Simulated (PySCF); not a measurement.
CsH2O2: results and run times by method

CsH2O2 has 5 atoms, and is taken here with a charge of +1 and with spin multiplicity 1. A run at the B3LYP-D3(BJ)/def2-TZVP level (103 basis functions) finished in 1.2 s in PySCF, on 1 thread of an AMD EPYC 9R14 (Zen 4).

Neighbour distances: Cs–O 3.04 to 3.05 Å, O–O 1.42 Å, O–H 0.97 Å. Single points, computed with PySCF 2.14.0 (with in-house routines). Settings: def2-TZVP (103 functions); density fitting; core potential. Each one ran with 1 thread of an AMD EPYC 9R14 (Zen 4).

Method            Energy (hartree)  HOMO–LUMO gap (eV)  Wall time
PBE-D3(BJ)        −171.49026        6.21                2.0 s
TPSS-D3(BJ)       −171.66380        6.60                3.1 s
B3LYP-D3(BJ)      −171.64656        8.29                1.2 s
CAM-B3LYP-D3(BJ)  −171.56040        10.93               1.4 s
HSE06             −171.48818        8.17                2.6 s

No ratio to PBE-D3(BJ) is drawn for the higher levels, because of different settings or a very short run.

Times are wall-clock times, each measured once on a shared host, where other jobs can slow it. Results belong to these settings; their convergence is not shown here.
